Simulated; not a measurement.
# Timings for Sr8Zr8O24F: PBEsol and HSE06

The system is a supercell of composition Sr8Zr8O24F. A run at the HSE06 level (41 atoms, 1×1×1 shifted k mesh) took 14 s, on one NVIDIA GB200 GPU and 8 threads of an Arm Neoverse V2. Every run below took under a minute.

Cell: 41 atoms, edges of 8.260 Å, angles of 90°, 13.75 Å³ per atom. Single point with forces, populations and analysis of states, computed with an electronic-structure code. Settings: plane waves to 420 eV with PAW; a 1×1×1 shifted k mesh; spin-polarised; symmetry off. HSE06 took 14 s on one NVIDIA GB200 GPU and 8 threads of an Arm Neoverse V2. Result: gap 1.08 eV, largest force 0.574 eV/Å, net moment 1.00 μB.

At one k point in this cell, the results of HSE06 may be off. The forces show that the atoms are well away from equilibrium.

Starting cell: 41 atoms, edges of 8.260 Å, angles of 90°, 13.75 Å³ per atom. Its atoms' positions may differ from those above. Relaxation of the atoms, computed with an electronic-structure code. Further output: populations. Settings: plane waves to 420 eV with PAW; a 1×1×1 shifted k mesh; spin-polarised; symmetry off. PBEsol took 9.7 s on one NVIDIA GB200 GPU and 8 threads of an Arm Neoverse V2. Result: gap 0.42 eV, net moment 1.00 μB.

The HSE06 run was launched with `dft run in.yaml --threads 8 --pin off --max-ram 118750MiB --runs-dir r --events-out ev --progress --plain --backend cuda --devices 0, --max-vram 170GiB`.

Times are wall-clock times, each measured once on a host shared with other jobs, which makes it rough. Other jobs may have used the GPU too. The program was a development build of December 2026, and later builds may differ in speed. With spin, its times can include a search for a lower state. Gaps lie between the cell's highest filled and lowest empty level on the k mesh. The 1×1×1 mesh is coarse, and a denser one would cost more. The results hold for the settings shown, and need not be converged.
